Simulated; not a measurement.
# The cost of calculations on CH8BFNSi

CH8BFNSi (SMILES B[NH+](C)[SiH2]F) has 13 atoms, and is taken here with a charge of +1 and with spin multiplicity 1. A run at the r²SCAN-D4/def2-SVP level (114 basis functions) needed 2.8 s, on 2 threads of an AMD EPYC 7R43 (Zen 3). Every run below took under ten seconds.

Neighbour distances include: Si–F 1.58 Å, Si–N 1.91 Å, C–N 1.48 Å, B–N 1.48 Å. Single points, computed with an electronic-structure code. Each run used 2 threads of an AMD EPYC 7R43 (Zen 3).

| Method | Basis | Energy (hartree) | HOMO–LUMO gap (eV) | Wall time | Notes |
| --- | --- | --- | --- | --- | --- |
| r²SCAN-D4 | def2-SVP (114 functions) | −511.24736 | 6.26 | 2.8 s | no search from other starts |
| HF | STO-3G (37 functions) | −503.72029 | – | 0.45 s |  |

No ratio is drawn from the two times, since the runs differ in settings.

The r²SCAN-D4/def2-SVP run was launched with `dft run input.yaml --threads 2 --pin off --max-ram 4350MiB --events-out events.jsonl --progress --plain --runs-dir runs`.

Each time is the wall time of a single run on a shared host, where other jobs can slow it. The times of the program are those of a development build of December 2026. Unless noted, its times include a search for a lower state from other starts. The results hold for the settings shown, and need not be converged.
